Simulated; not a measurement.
# The cost of calculations on C3H8OSi

C3H8OSi (SMILES C[SiH2]CC=O) has 13 atoms, and is taken here as neutral and with spin multiplicity 1. A run at the CCSD(T)/def2-TZVPP level (278 basis functions) finished in 3.9 min, on 4 threads of an Arm Neoverse V1. Every run below took under five minutes.

Neighbour distances include: Si–C 1.87 to 1.89 Å, C–O 1.20 Å, C–C 1.50 Å, Si–H 1.49 Å. Single points, run with an electronic-structure code. Hardware for each run: 4 threads of an Arm Neoverse V1.

| Method | Basis | Energy (hartree) | Correlation energy (hartree) | HOMO–LUMO gap (eV) | Dipole (D) | Wall time | Notes |
| --- | --- | --- | --- | --- | --- | --- | --- |
| LDA | def2-TZVPP (278 functions) | −481.10316 | – | 3.86 | – | 1.6 s |  |
| BLYP-D4 | def2-TZVPP (278 functions) | −483.87647 | – | 4.04 | – | 2.6 s |  |
| B97M-V | def2-TZVPP (278 functions) | −483.84476 | – | 4.85 | – | 11 s |  |
| r²SCAN-D4 | def2-TZVPP (278 functions) | −483.80095 | – | 4.55 | 2.28 | 6.0 s | also forces |
| CAM-B3LYP-D4 | def2-TZVPP (278 functions) | −483.85790 | – | 9.48 | – | 4.1 s |  |
| HSE06-D4 | def2-TZVPP (278 functions) | −483.57550 | – | 5.99 | – | 4.0 s |  |
| PBE0-D4 | def2-TZVPP (278 functions) | −483.59361 | – | 6.79 | – | 3.4 s |  |
| B2PLYP | def2-TZVPP (278 functions) | −483.65458 | – | – | – | 7.5 s | 9 frozen orbitals |
| MP2 | def2-QZVPP (538 functions) | −483.09195 | −0.92378 | – | – | 34 s | 9 frozen orbitals |
| RPA@PBE | def2-TZVPP (278 functions) | −483.54002 | −1.44883 | – | – | 6.5 s | 9 frozen orbitals |
| CCSD(T) | def2-TZVPP (278 functions) | −483.09938 | −0.94908 | – | – | 3.9 min | 9 frozen orbitals |

With matching settings and hardware, B2PLYP/def2-TZVPP took about 4.7 times as long as LDA/def2-TZVPP, RPA@PBE/def2-TZVPP about 4.1 times and CCSD(T)/def2-TZVPP about 150 times. No ratio to LDA/def2-TZVPP is drawn for r²SCAN-D4/def2-TZVPP or MP2/def2-QZVPP, since the runs differ in settings.

The CCSD(T)/def2-TZVPP run was launched with `dft run in.yaml --threads 4 --pin off --events-out ev --progress --plain --max-ram 10444MiB`.

Each time is the wall time of a single run on a shared host, where other jobs can slow it. The times of the program are those of a development build of December 2026. Unless noted, its times include a search for a lower state from other starts. Results belong to these settings; their convergence is not shown here.
